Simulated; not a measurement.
# How long does CCSD(T) take for GeSiPH7S?

GeSiPH7S (SMILES S[SiH2][PH][GeH3]) has 11 atoms, and is taken here as neutral and with spin multiplicity 1. A run at the CCSD(T)/def2-TZVPP level (272 basis functions) took 4.8 min, on 4 threads of an Arm Neoverse V1. Every run below took under five minutes.

Neighbour distances include: Ge–P 2.32 Å, Si–S 2.14 Å, Si–P 2.24 Å, Ge–H 1.53 to 1.54 Å. Single points, run with an electronic-structure code. Hardware for each run: 4 threads of an Arm Neoverse V1.

| Method | Basis | Energy (hartree) | Correlation energy (hartree) | HOMO–LUMO gap (eV) | Dipole (D) | Wall time | Notes |
| --- | --- | --- | --- | --- | --- | --- | --- |
| LDA | def2-TZVPP (272 functions) | −3103.31264 | – | 4.97 | – | 2.0 s |  |
| BLYP-D4 | def2-TZVPP (272 functions) | −3110.37332 | – | 5.04 | – | 3.3 s |  |
| B97M-V | def2-TZVPP (272 functions) | −3109.67786 | – | 5.64 | – | 14 s |  |
| r²SCAN-D4 | def2-TZVPP (272 functions) | −3110.23481 | – | 5.62 | 0.71 | 7.5 s | also forces |
| HSE06-D4 | def2-TZVPP (272 functions) | −3109.65495 | – | 6.29 | – | 6.0 s |  |
| PBE0-D4 | def2-TZVPP (272 functions) | −3109.67674 | – | 7.06 | – | 5.5 s |  |
| ωB97X-V | def2-TZVPP (272 functions) | −3109.97309 | – | 11.33 | – | 12 s |  |
| B2PLYP | def2-TZVPP (272 functions) | −3109.56992 | – | – | – | 8.5 s | 24 frozen orbitals |
| MP2 | def2-QZVPP (509 functions) | −3107.81789 | −1.02845 | – | – | 40 s | 24 frozen orbitals |
| RPA@PBE | def2-TZVPP (272 functions) | −3107.91645 | −1.27385 | – | – | 7.0 s | 24 frozen orbitals |
| CCSD(T) | def2-TZVPP (272 functions) | −3107.54039 | −0.82296 | – | – | 4.8 min | 24 frozen orbitals |

With matching settings and hardware, B2PLYP/def2-TZVPP took about 4.3 times as long as LDA/def2-TZVPP, RPA@PBE/def2-TZVPP about 3.6 times and CCSD(T)/def2-TZVPP about 150 times. No ratio to LDA/def2-TZVPP is drawn for r²SCAN-D4/def2-TZVPP or MP2/def2-QZVPP, since the runs differ in settings.

The CCSD(T)/def2-TZVPP run was launched with `dft run in.yaml --threads 4 --pin off --events-out ev --progress --plain --max-ram 10444MiB`.

Times are wall-clock times, each measured once on a shared host, where other jobs can slow it. The program was a development build of December 2026, and later builds may differ in speed. Unless noted, its times include a search for a lower state from other starts. The results hold for the settings shown, and need not be converged.
